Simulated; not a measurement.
# AlSi13PH24: results and run times by method

AlSi13PH24 has 39 atoms, and is taken here as neutral and with spin multiplicity 1. A run at the RPA@PBE/def2-SVP level (390 basis functions) took 5.5 s, on one NVIDIA H100 GPU and 2 threads of an AMD EPYC 7R13 (Zen 3), building on an earlier run.

Neighbour distances include: Si–P 2.29 Å, Al–P 2.46 Å, Si–Si 2.35 to 2.36 Å, Al–Si 2.46 Å. Single points, run with an electronic-structure code. Hardware for each run: one NVIDIA H100 GPU and 2 threads of an AMD EPYC 7R13 (Zen 3).

| Method | Basis | Energy (hartree) | Correlation energy (hartree) | HOMO–LUMO gap (eV) | Dipole (D) | Wall time | Notes |
| --- | --- | --- | --- | --- | --- | --- | --- |
| PBE-D4 | def2-SVP (390 functions) | −4358.18719 | – | 3.56 | – | 3.3 s | no search from other starts; started from an earlier run |
| r²SCAN-D4 | def2-TZVP (699 functions) | −4361.51069 | – | 3.77 | – | 5.5 s | no search from other starts; density fitting; started from an earlier run |
| HF | STO-3G (159 functions) | −4303.05505 | – | 13.57 | – | 1.6 s | no search from other starts |
| PBE0-D4 | def2-SVP (390 functions) | −4358.63920 | – | 5.20 | – | 3.8 s | no search from other starts; started from an earlier run |
| ωB97M-V | def2-mTZVPP (520 functions) | −4361.44505 | – | – | 3.64 | 11 s | density fitting; also forces |
| B2GP-PLYP | 6-31++G** (474 functions) | −4358.88382 | – | – | – | 7.0 s | 75 frozen orbitals; unrestricted; no search from other starts; density fitting |
| MP2 | def2-SVP (390 functions) | −4352.93408 | −1.46941 | – | – | 3.0 s | 75 frozen orbitals; no search from other starts; started from an earlier run |
| RPA@PBE | def2-SVP (390 functions) | −4354.12824 | −2.83900 | – | – | 5.5 s | 75 frozen orbitals; no search from other starts; started from an earlier run |

No ratio to PBE-D4/def2-SVP is drawn for the higher levels, because of different settings or a start from an earlier run.

The RPA@PBE/def2-SVP run was launched with `dft run in.yaml --threads 2 --pin off --events-out ev --progress --plain --max-ram 22528MiB --backend cuda --devices 0, --max-vram 18GiB`.

Each time is the wall time of a single run on a host shared with other jobs, which makes it rough. Other jobs may have used the GPU too. The program was a development build of December 2026, and later builds may differ in speed. Unless noted, its times include a search for a lower state from other starts. The results hold for the settings shown, and need not be converged.
